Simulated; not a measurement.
# Timings for CH2NS: PBE, CCSD(T) and more

CH2NS has 5 atoms, and is taken here with a charge of −1 and with spin multiplicity 1. A run at the CCSD(T)/def2-TZVPPD level (159 basis functions) finished in 18 s, on 2 threads of an Arm Neoverse V2. Every run below took under a minute.

Neighbour distances: C–S 1.94 Å, C–N 1.27 Å, S–H 1.34 Å, N–H 1.02 Å. Single points, computed with an electronic-structure code. Settings: def2-TZVPPD (159 functions). Each one ran with 2 threads of an Arm Neoverse V2.

| Method | Energy (hartree) | Correlation energy (hartree) | HOMO–LUMO gap (eV) | Wall time | Notes |
| --- | --- | --- | --- | --- | --- |
| PBE-D4 | −491.99423 | – | – | 1.2 s |  |
| r²SCAN-D4 | −492.18929 | – | – | 2.6 s |  |
| B3LYP-D4 | −492.29939 | – | – | 1.7 s |  |
| PBE0-D4 | −492.02038 | – | 3.65 | 1.6 s |  |
| ωB97M-V | −492.21557 | – | – | 5.5 s |  |
| CCSD(T) | −491.60770 | −0.60573 | – | 18 s | 7 frozen orbitals |

On like hardware and at like settings, r²SCAN-D4 took about 2.2 times as long as PBE-D4, ωB97M-V about 4.6 times and CCSD(T) about 15 times. The highest filled level lies above zero in at least one run, where the extra charge is then held only by the finite basis.

The CCSD(T) run was launched with `dft run in.yaml --threads 2 --pin off --events-out ev --progress --plain --max-ram 4352MiB`.

Times are wall-clock times, each measured once on a shared host, where other jobs can slow it. The program was a development build of December 2026, and later builds may differ in speed. Unless noted, its times include a search for a lower state from other starts. The results hold for the settings shown, and need not be converged.
